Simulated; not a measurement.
RbHg2: results and run times by method

The system is a crystal of composition RbHg2. A run at the r²SCAN level (3 atoms, 10×10×8 k mesh) needed 93 s, on 1 thread of an AMD EPYC 7B13 (Zen 3). Every run below took under five minutes.

Cell: 3 atoms, space group P4/mmm, edges of 4.647, 4.647 and 5.956 Å, angles of 90°, 42.88 Å³ per atom. Single points with forces and stress, computed with an electronic-structure code. Settings: no spin polarisation. Hardware for each run: 1 thread of an AMD EPYC 7B13 (Zen 3).

Method  Basis        k mesh   Gap (eV)  Pressure (GPa)  Wall time  Notes
PBE     PAW, 420 eV  4×4×4    none      0.1             3.8 s
r²SCAN  PAW, 500 eV  10×10×8  none      −0.7            93 s       also bands on a path, DOS, Bader charges and populations

No ratio is drawn from the two times, since the runs differ in settings.

The r²SCAN run was launched with:
    dft run input.yaml --threads 1 --pin off --max-ram 3072MiB --backend cpu --events-out ev --progress --plain --runs-dir out

Each time is the wall time of a single run on a shared host, where other jobs can slow it. The program was a development build of December 2026, and later builds may differ in speed. The results hold for the settings shown, and need not be converged.
